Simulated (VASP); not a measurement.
Timings for W4Pt3Se6S8: PBEsol and r²SCAN

The system is an interface cell of composition W4Pt3Se6S8. A run at the r²SCAN+rVV10 level (21 atoms, 6×6×1 k mesh) took 3.5 h in VASP, with 1 MPI rank on an Intel Xeon (Emerald Rapids).

Cell: 21 atoms, edges of 6.369, 6.369 and 23.960 Å, angles of 90°, 90° and 120°. Single point with forces and stress, run with VASP 6.6.1. Settings: plane waves to 400 eV with PAW (Pt, S, Se, W_sv); a 6×6×1 k mesh; no spin polarisation. PBEsol-D4 took 41 min with 1 MPI rank on an AMD EPYC (Zen 5). Result: gap 1.07 eV, largest force 0.021 eV/Å.

Another structure of this composition: 21 atoms, edges of 6.360, 6.360 and 23.960 Å, angles of 90°, 90° and 120°. Single point with forces and stress, run with VASP 6.6.1. Settings: plane waves to 440 eV with PAW (Pt, S, Se, W_sv); a 6×6×1 k mesh; no spin polarisation. r²SCAN+rVV10 took 3.5 h with 1 MPI rank on an Intel Xeon (Emerald Rapids). Result: gap 1.40 eV, largest force 0.100 eV/Å.

The time of r²SCAN+rVV10 includes a first step with PBE, which took 72 min.

Each step of the r²SCAN+rVV10 run was launched with:
    mpirun -np 1 vasp_std > vasp.out

Times are wall-clock times, each measured once on a host shared with other jobs, which makes it rough. Gaps lie between the cell's highest filled and lowest empty level on the k mesh. Results belong to these settings; their convergence is not shown here.
